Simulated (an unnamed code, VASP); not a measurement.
# What r²SCAN cost for B6Si58

The system is a supercell of composition B6Si58. A relaxation of the atoms and part of the cell at the r²SCAN level (64 atoms, 2×2×2 shifted k mesh) took 4.6 min in the unnamed code, on 8 threads of an Intel Xeon Platinum 8259CL (Cascade Lake).

Starting cell: 64 atoms, edges of 10.888 Å, angles of 90°, 20.17 Å³ per atom. Relaxation of the atoms and part of the cell, computed with the unnamed code. Settings: plane waves to 500 eV with PAW; a 2×2×2 shifted k mesh; no spin polarisation. r²SCAN took 4.6 min on 8 threads of an Intel Xeon Platinum 8259CL (Cascade Lake). Result: relaxed volume 19.12 Å³/atom, gap 0.03 eV.

Another structure of this composition: 64 atoms, edges of 10.555 Å, angles of 90°, 18.38 Å³ per atom. Single point with forces and stress, computed with VASP 6.6.1. Settings: plane waves to 420 eV with PAW (B, Si); a 2×2×2 shifted k mesh; no spin polarisation; PBEsol. Result: no gap, pressure 0.1 GPa, largest force 0.009 eV/Å.

The r²SCAN run was launched with `dft run input.yaml --threads 8 --pin off --max-ram 20480MiB --backend cpu --events-out ev --progress --plain --runs-dir out`.

Times are wall-clock times, each measured once on a shared host, where other jobs can slow it. The unnamed code was a development build of December 2026, and later builds may differ in speed. Gaps lie between the cell's highest filled and lowest empty level on the k mesh. Results belong to these settings; their convergence is not shown here.
